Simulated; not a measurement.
# The cost of calculations on C3H4BFN2

C3H4BFN2 (SMILES Bc1c[nH]c(F)n1) has 11 atoms, and is taken here as neutral and with spin multiplicity 1. A run at the r²SCAN-D4/def2-SVP level (118 basis functions) finished in 1.4 s, on 2 threads of an Intel Xeon 6975P-C (Granite Rapids). Every run below took under ten seconds.

Neighbour distances include: C–F 1.32 Å, C–N 1.28 to 1.39 Å, C–C 1.38 Å, B–C 1.53 Å. Single points, computed with an electronic-structure code. Each run used 2 threads of an Intel Xeon 6975P-C (Granite Rapids).
- r²SCAN-D4 (def2-SVP, 118 functions; no search from other starts): 1.4 s; energy −350.44879 hartree, HOMO–LUMO gap 4.10 eV
- HF (STO-3G, 39 functions): 0.18 s; energy −344.40247 hartree

No cost ratio is given, since the runs differ in settings.

The r²SCAN-D4/def2-SVP run was launched with `dft run input.yaml --threads 2 --pin off --max-ram 5220MiB --events-out events.jsonl --progress --plain --runs-dir runs`.

Each time is the wall time of a single run on a host shared with other jobs, which makes it rough. The times of the program are those of a development build of December 2026. Unless noted, its times include a search for a lower state from other starts. Results belong to these settings; their convergence is not shown here.
